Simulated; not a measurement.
# C4H7FGeS: results and run times by method

C4H7FGeS (SMILES [F][GeH]1[CH2]C=CS[CH2]1) has 14 atoms, and is taken here as neutral and with spin multiplicity 1. A run at the CCSD(T)/def2-SVP level (155 basis functions) took 53 s, on 4 threads of an Arm Neoverse V1.

Neighbour distances include: Ge–F 1.76 Å, Ge–C 1.97 Å, C–S 1.78 to 1.84 Å, C–C 1.35 to 1.50 Å. Single points, computed with an electronic-structure code. Hardware for each run: 4 threads of an Arm Neoverse V1.

| Method | Basis | Energy (hartree) | Correlation energy (hartree) | HOMO–LUMO gap (eV) | Dipole (D) | Wall time | Notes |
| --- | --- | --- | --- | --- | --- | --- | --- |
| PBE0 | def2-SVPD (224 functions) | −2730.46133 | – | 5.78 | 1.35 | 8.7 s | also forces |
| MP2 | def2-TZVPP (343 functions) | −2729.35572 | −1.33721 | – | – | 14 s | 19 frozen orbitals |
| CCSD(T) | def2-SVP (155 functions) | −2728.48551 | −1.17187 | – | – | 53 s | 19 frozen orbitals |

No ratio to PBE0/def2-SVPD is drawn for MP2/def2-TZVPP or CCSD(T)/def2-SVP, since the runs differ in settings.

Another geometry was used too. Neighbour distances include: Ge–F 1.77 Å, Ge–C 1.99 to 2.00 Å, C–S 1.77 to 1.83 Å, C–C 1.33 to 1.49 Å. Single point, computed with an electronic-structure code. Settings: def2-SVP (155 functions); no search from other starts. r²SCAN-D4 took 2.6 s on 4 threads of an Arm Neoverse V1. Result: energy −2730.95038 hartree.

The CCSD(T)/def2-SVP run was launched with `dft run input.yaml --threads 4 --pin off --max-ram 7830MiB --events-out events.jsonl --progress --plain --runs-dir runs`.

Times are wall-clock times, each measured once on a host shared with other jobs, which makes it rough. The program was a development build of December 2026, and later builds may differ in speed. Unless noted, its times include a search for a lower state from other starts. The results hold for the settings shown, and need not be converged.
